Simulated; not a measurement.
# InSi2H3OF2 at 3 levels of theory: results, times and hardware

InSi2H3OF2 has 9 atoms, and is taken here as neutral and with spin multiplicity 1. A run at the CCSD(T)/def2-SVP level (119 basis functions) took 15 s, on 2 threads of an Intel Xeon Platinum 8375C (Ice Lake). Every run below took under a minute.

Neighbour distances include: In–O 2.12 Å, Si–Si 2.36 Å, Si–F 1.64 to 1.68 Å, Si–O 1.62 Å. Single points, computed with an electronic-structure code. Settings: core potential. Hardware for each run: 2 threads of an Intel Xeon Platinum 8375C (Ice Lake).

| Method | Basis | Energy (hartree) | Correlation energy (hartree) | Wall time | Notes |
| --- | --- | --- | --- | --- | --- |
| MP2 | def2-TZVPP (269 functions) | −1044.18654 | −1.24229 | 8.4 s | 17 frozen orbitals |
| CCSD(T) | def2-SVP (119 functions) | −1043.23697 | −0.86856 | 15 s | 17 frozen orbitals |

No ratio is drawn from the two times, since the runs differ in settings.

Another geometry was used too. Neighbour distances include: In–O 2.16 Å, Si–Si 2.30 Å, Si–F 1.63 to 1.69 Å, Si–O 1.57 Å. Single point, run with an electronic-structure code. Settings: def2-SVP (119 functions); no search from other starts; core potential. r²SCAN-D4 took 1.9 s on 2 threads of an Intel Xeon Platinum 8375C (Ice Lake). Result: energy −1045.52950 hartree, HOMO–LUMO gap 4.34 eV.

The CCSD(T)/def2-SVP run was launched with `dft run input.yaml --threads 2 --pin off --max-ram 4350MiB --events-out events.jsonl --progress --plain --runs-dir runs`.

Times are wall-clock times, each measured once on a shared host, where other jobs can slow it. The times of the program are those of a development build of December 2026. Unless noted, its times include a search for a lower state from other starts. Results belong to these settings; their convergence is not shown here.
